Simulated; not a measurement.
The cost of calculations on CH3NS2

CH3NS2 (SMILES N=C(S)S) has 7 atoms, and is taken here as neutral and with spin multiplicity 3, which need not be its ground state. A run at the revPBE0-D3(BJ)/aug-pcseg-2 level (261 basis functions) finished in 84 s, on 2 threads of an Arm Neoverse V1. Every run below took under five minutes.

Neighbour distances: C–S 1.76 to 1.78 Å, C–N 1.26 Å, S–H 1.34 Å, N–H 1.02 Å. Single points with forces, computed with an electronic-structure code. Each run used 2 threads of an Arm Neoverse V1.

Method              Basis                        Energy (hartree)  Dipole (D)  Wall time  Notes
revPBE0-D3(BJ)      aug-pcseg-2 (261 functions)  −890.78993        2.22        84 s       unrestricted
r²SCANh-D3(BJ)-ATM  def2-mTZVPP (112 functions)  −890.79707        2.30        22 s       restricted open-shell

No ratio is drawn from the two times, since the runs differ in settings.

The revPBE0-D3(BJ)/aug-pcseg-2 run was launched with:
    dft run in.yaml --threads 2 --pin off --events-out ev --progress --plain --max-ram 4352MiB

Times are wall-clock times, each measured once on a host shared with other jobs, which makes it rough. The program was a development build of December 2026, and later builds may differ in speed. Unless noted, its times include a search for a lower state from other starts. The results hold for the settings shown, and need not be converged.
